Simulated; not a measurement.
The cost of calculations on CuN2H4

CuN2H4 has 7 atoms, and is taken here as neutral and with spin multiplicity 2. A run at the CCSD(T)/def2-TZVPP level (182 basis functions) finished in 91 s, on 4 threads of an Intel Xeon 6975P-C (Granite Rapids), building on an earlier run. Every run below took under five minutes.

Neighbour distances: Cu–N 1.77 Å, N–H 1.01 Å. Single points, computed with an electronic-structure code. Settings: unrestricted; no search from other starts; started from an earlier run. Each one ran with 4 threads of an Intel Xeon 6975P-C (Granite Rapids).

Method      Basis                       Energy (hartree)  Correlation energy (hartree)  Wall time  Notes
PBE-D4      def2-TZVP (131 functions)   −1752.11990       –                             0.80 s
revPBE-D4   def2-TZVP (131 functions)   −1752.37046       –                             0.80 s
r²SCAN-D4   def2-TZVP (131 functions)   −1752.41786       –                             1.5 s
HF          def2-TZVP (131 functions)   −1750.20656       –                             4.7 s
PBE0-D4     def2-TZVP (131 functions)   −1752.10432       –                             1.2 s      also forces
r²SCAN0-D4  def2-TZVP (131 functions)   −1752.33298       –                             1.9 s
ωB97X-V     def2-TZVP (131 functions)   −1752.27050       –                             3.9 s
PBE-QIDH    def2-TZVP (131 functions)   −1751.77279       –                             2.2 s      11 frozen orbitals
MP2         def2-TZVP (131 functions)   −1751.00046       −0.79389                      4.2 s      11 frozen orbitals
RPA@PBE     def2-TZVP (131 functions)   −1751.35401       −1.26757                      1.4 s      11 frozen orbitals
CCSD(T)     def2-TZVPP (182 functions)  −1751.13149       −0.91677                      91 s       11 frozen orbitals

No ratio to PBE-D4/def2-TZVP is drawn for the higher levels, because of different settings or a start from an earlier run. The T1 diagnostic reaches 0.068, so coupled cluster is less dependable here than usual.

The CCSD(T)/def2-TZVPP run was launched with:
    dft run in.yaml --threads 4 --pin off --events-out ev --progress --plain --max-ram 3916MiB

Times are wall-clock times, each measured once on a host shared with other jobs, which makes it rough. The times of the program are those of a development build of December 2026. Results belong to these settings; their convergence is not shown here.
